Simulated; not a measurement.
# How long does HSE06 take for AlSi107C108?

The system is a supercell of composition AlSi107C108 with a charge of −2 per cell. A run at the HSE06 level (216 atoms, 1×1×1 shifted k mesh) finished in 4.5 min, on one NVIDIA GB200 GPU and 8 threads of an Arm Neoverse V2.

Cell: 216 atoms, edges of 13.071 Å, angles of 90°, 10.34 Å³ per atom. Single point with forces, populations and analysis of states, computed with an electronic-structure code. Settings: plane waves to 420 eV with PAW; a 1×1×1 shifted k mesh; spin-polarised; symmetry off. HSE06 took 4.5 min on one NVIDIA GB200 GPU and 8 threads of an Arm Neoverse V2. Result: largest force 0.096 eV/Å.

At one k point in this cell, the results of HSE06 may be off.

Starting cell: 216 atoms, edges of 13.071 Å, angles of 90°, 10.34 Å³ per atom. Its atoms' positions may differ from those above. Relaxation of the atoms, run with an electronic-structure code. Further output: populations. Settings: plane waves to 420 eV with PAW; a 1×1×1 shifted k mesh; spin-polarised; symmetry off. PBEsol took 15 s on one NVIDIA GB200 GPU and 8 threads of an Arm Neoverse V2. Result: no gap, net moment 0.53 μB.

The HSE06 run was launched with `dft run in.yaml --threads 8 --pin off --max-ram 118750MiB --runs-dir r --events-out ev --progress --plain --backend cuda --devices 0, --max-vram 170GiB`.

Each time is the wall time of a single run on a host shared with other jobs, which makes it rough. Other jobs may have used the GPU too. The times of the program are those of a development build of December 2026. With spin, its times can include a search for a lower state. The 1×1×1 mesh is coarse, and a denser one would cost more. Some runs may not have reached the lowest state. The results hold for the settings shown, and need not be converged.
